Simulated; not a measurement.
# Timings for C8H14O6V: PBE, PBE0 and more

C8H14O6V has 29 atoms, and is taken here with a charge of +1 and with spin multiplicity 3, which need not be its ground state. A run at the PBE0-D4/def2-TZVP level (563 basis functions) took 13 s, on one NVIDIA H100 GPU and 2 threads of an AMD EPYC 7R13 (Zen 3).

Neighbour distances include: V–O 1.98 to 2.19 Å, C–O 1.28 to 1.44 Å, C–C 1.41 Å, O–H 0.98 Å. Single points, computed with an electronic-structure code. Settings: def2-TZVP (563 functions); unrestricted; no search from other starts; density fitting. Each one ran with one NVIDIA H100 GPU and 2 threads of an AMD EPYC 7R13 (Zen 3).
- PBE-D4 (started from an earlier run): 10 s; energy −1707.78993 hartree
- revPBE-D4 (started from an earlier run): 7.0 s; energy −1708.60864 hartree
- r²SCAN-D4 (started from an earlier run): 12 s; energy −1708.44858 hartree
- HF (started from an earlier run): 5.0 s; energy −1703.42756 hartree
- LC-ωPBE (started from an earlier run): 13 s; energy −1708.16124 hartree
- PBE0-D4: 13 s; energy −1707.80319 hartree

No ratio to PBE-D4 is drawn for r²SCAN-D4, LC-ωPBE or PBE0-D4, because of different settings or a start from an earlier run.

The PBE0-D4 run was launched with `dft run in.yaml --threads 2 --pin off --events-out ev --progress --plain --max-ram 20480MiB --backend cuda --devices 0, --max-vram 18GiB`.

Each time is the wall time of a single run on a host shared with other jobs, which makes it rough. Other jobs may have used the GPU too. The program was a development build of December 2026, and later builds may differ in speed. The results hold for the settings shown, and need not be converged.
